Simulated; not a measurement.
C2H6Ge at 11 levels of theory: results, times and hardware

C2H6Ge (SMILES C#C.[GeH4]) has 9 atoms, and is taken here as neutral and with spin multiplicity 1. A run at the CCSD(T)/def2-TZVPPD level (230 basis functions) took 70 s, on 4 threads of an Arm Neoverse V2. Every run below took under five minutes.

Neighbour distances: C–C 1.20 Å, Ge–H 1.53 to 1.54 Å, C–H 1.06 Å. No bond of normal length joins C2H2 and GeH4, which come within 3.31 Å. Single points, computed with an electronic-structure code. Hardware for each run: 4 threads of an Arm Neoverse V2.

Method     Basis                        Energy (hartree)  Correlation energy (hartree)  HOMO–LUMO gap (eV)  Wall time  Notes
PBE-D4     def2-TZVPPD (230 functions)  −2156.31586       –                             –                   1.8 s
revPBE-D4  def2-TZVPPD (230 functions)  −2156.57882       –                             –                   1.4 s
B97M-V     def2-TZVPPD (230 functions)  −2156.36558       –                             –                   5.5 s
r²SCAN-D4  def2-TZVPPD (230 functions)  −2156.68463       –                             –                   2.5 s
HF         STO-3G (34 functions)        −2129.92732       –                             –                   0.10 s
B3LYP-D4   def2-TZVPPD (230 functions)  −2156.81504       –                             –                   2.0 s
PBE0-D4    def2-TZVPPD (230 functions)  −2156.38110       –                             8.69                1.9 s
ωB97M-V    def2-TZVPPD (230 functions)  −2156.57934       –                             –                   5.5 s
B2PLYP     def2-TZVPPD (230 functions)  −2156.30694       –                             –                   4.1 s      11 frozen orbitals
MP2        def2-QZVPPD (419 functions)  −2155.45127       −0.87458                      –                   12 s       11 frozen orbitals
CCSD(T)    def2-TZVPPD (230 functions)  −2155.18113       −0.64986                      –                   70 s       11 frozen orbitals

At the same numerical settings on the same kind of machine, ωB97M-V/def2-TZVPPD took about 3.2 times as long as PBE-D4/def2-TZVPPD, B2PLYP/def2-TZVPPD about 2.3 times and CCSD(T)/def2-TZVPPD about 40 times. No ratio to PBE-D4/def2-TZVPPD is drawn for MP2/def2-QZVPPD, since the runs differ in settings.

The CCSD(T)/def2-TZVPPD run was launched with:
    dft run in.yaml --threads 4 --pin off --events-out ev --progress --plain --max-ram 9574MiB

Times are wall-clock times, each measured once on a host shared with other jobs, which makes it rough. The program was a development build of December 2026, and later builds may differ in speed. Unless noted, its times include a search for a lower state from other starts. Results belong to these settings; their convergence is not shown here.
